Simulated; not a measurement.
# What HF and r²SCAN cost for BGeSiF2

BGeSiF2 (SMILES F[B]=[Ge]=[Si]F) has 5 atoms, and is taken here as neutral and with spin multiplicity 2. A run at the r²SCAN-D4/def2-SVP level (92 basis functions) took 6.3 s, on 2 threads of an Arm Neoverse V2. Every run below took under ten seconds.

Neighbour distances: Ge–Si 2.38 Å, B–Ge 1.89 Å, Si–F 1.66 Å, B–F 1.30 Å. Single points, computed with an electronic-structure code. Settings: unrestricted. Each one ran with 2 threads of an Arm Neoverse V2.
- r²SCAN-D4 (def2-SVP, 92 functions; no search from other starts): 6.3 s; energy −2590.36883 hartree
- HF (STO-3G, 42 functions): 2.5 s; energy −2557.73581 hartree

No ratio is drawn from the two times, since the runs differ in settings. ⟨S²⟩ of the unrestricted determinant reaches 1.27, against 0.75 for a pure spin state.

The r²SCAN-D4/def2-SVP run was launched with `dft run input.yaml --threads 2 --pin off --max-ram 4350MiB --events-out events.jsonl --progress --plain --runs-dir runs`.

Times are wall-clock times, each measured once on a shared host, where other jobs can slow it. The times of the program are those of a development build of December 2026. Unless noted, its times include a search for a lower state from other starts. The results hold for the settings shown, and need not be converged.
